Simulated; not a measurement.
# C3H8AlBO: results and run times by method

C3H8AlBO (SMILES B[CH](C=O)[AlH][CH3]) has 14 atoms, and is taken here as neutral and with spin multiplicity 1. A run at the CCSD(T)/def2-SVP level (128 basis functions) needed 11 s, on 2 threads of an Intel Xeon 6975P-C (Granite Rapids). Every run below took under a minute.

Neighbour distances include: Al–C 1.94 to 2.01 Å, C–O 1.21 Å, C–C 1.48 Å, B–C 1.52 Å. Single points, computed with an electronic-structure code. Each run used 2 threads of an Intel Xeon 6975P-C (Granite Rapids).
- MP2 (def2-TZVPP, 309 functions; 10 frozen orbitals): 7.8 s; energy −460.72193 hartree, correlation energy −0.91709 hartree
- CCSD(T) (def2-SVP, 128 functions; 10 frozen orbitals): 11 s; energy −460.30082 hartree, correlation energy −0.82987 hartree

No ratio is drawn from the two times, since the runs differ in settings.

The CCSD(T)/def2-SVP run was launched with `dft run input.yaml --threads 2 --pin off --max-ram 5220MiB --events-out events.jsonl --progress --plain --runs-dir runs`.

Times are wall-clock times, each measured once on a host shared with other jobs, which makes it rough. The program was a development build of December 2026, and later builds may differ in speed. Unless noted, its times include a search for a lower state from other starts. The results hold for the settings shown, and need not be converged.
